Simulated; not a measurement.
How long does CCSD(T) take for C3H4O2?

C3H4O2 (SMILES O=CCC=O) has 9 atoms, and is taken here as neutral and with spin multiplicity 3, which need not be its ground state. A run at the CCSD(T)/def2-SVP level (90 basis functions) finished in 1.9 min, on 1 thread of an Intel Xeon Platinum 8259CL (Cascade Lake). Every run below took under five minutes.

Neighbour distances: C–O 1.20 Å, C–C 1.51 Å, C–H 1.09 to 1.11 Å. Single points, run with an electronic-structure code. Settings: def2-SVP (90 functions); unrestricted. Each run used 1 thread of an Intel Xeon Platinum 8259CL (Cascade Lake).

Method   Energy (hartree)  Correlation energy (hartree)  Wall time  Notes
PBE      −266.52023        –                             13 s
revPBE   −266.75201        –                             13 s
r²SCAN   −266.67255        –                             28 s
HF       −265.32218        –                             15 s
B3LYP    −266.81232        –                             15 s
PBE0     −266.51450        –                             13 s
ωB97X    −266.73684        –                             40 s
MP2      −266.02432        −0.70214                      10 s       5 frozen orbitals
CCSD(T)  −266.09576        −0.77358                      1.9 min    5 frozen orbitals

No ratio to PBE is drawn for the higher levels, because of different settings or searches for a lower state. MP2 gives 91 % of the correlation energy of CCSD(T).

The CCSD(T) run was launched with:
    dft run run.yaml --threads 1 --pin off --max-ram 2610MiB --events-out events.jsonl --progress --plain --runs-dir runs

Times are wall-clock times, each measured once on a host shared with other jobs, which makes it rough. The program was a development build of December 2026, and later builds may differ in speed. Unless noted, its times include a search for a lower state from other starts. The results hold for the settings shown, and need not be converged.
